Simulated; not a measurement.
# Timings for RuRhAl2: PBE and r²SCAN

The system is a crystal of composition RuRhAl2. A relaxation of cell and atoms at the r²SCAN level (4 atoms, 14×14×14 k mesh) finished in 26 s, on 1 thread of an Intel Xeon Platinum 8559C (Emerald Rapids).

Starting cell: 4 atoms, space group Fm-3m, edges of 4.241 Å, angles of 60°, 13.48 Å³ per atom. Relaxations of cell and atoms, run with an electronic-structure code. Settings: a 14×14×14 k mesh; no spin polarisation.

| Method | Basis | Relaxed volume (Å³/atom) | Gap (eV) | Wall time | Hardware |
| --- | --- | --- | --- | --- | --- |
| PBE | PAW, 420 eV | 13.47 | none | 21 s | 1 thread, Arm Neoverse V1 |
| r²SCAN | PAW, 500 eV | 13.18 | none | 26 s | 1 thread, Intel Xeon Platinum 8559C (Emerald Rapids) |

No ratio is drawn from the two times, since the runs differ in hardware and settings.

The r²SCAN run was launched with `dft run input.yaml --threads 1 --pin off --max-ram 2560MiB --backend cpu --events-out ev --progress --plain --runs-dir out`.

Each time is the wall time of a single run on a shared host, where other jobs can slow it. The program was a development build of December 2026, and later builds may differ in speed. Results belong to these settings; their convergence is not shown here.
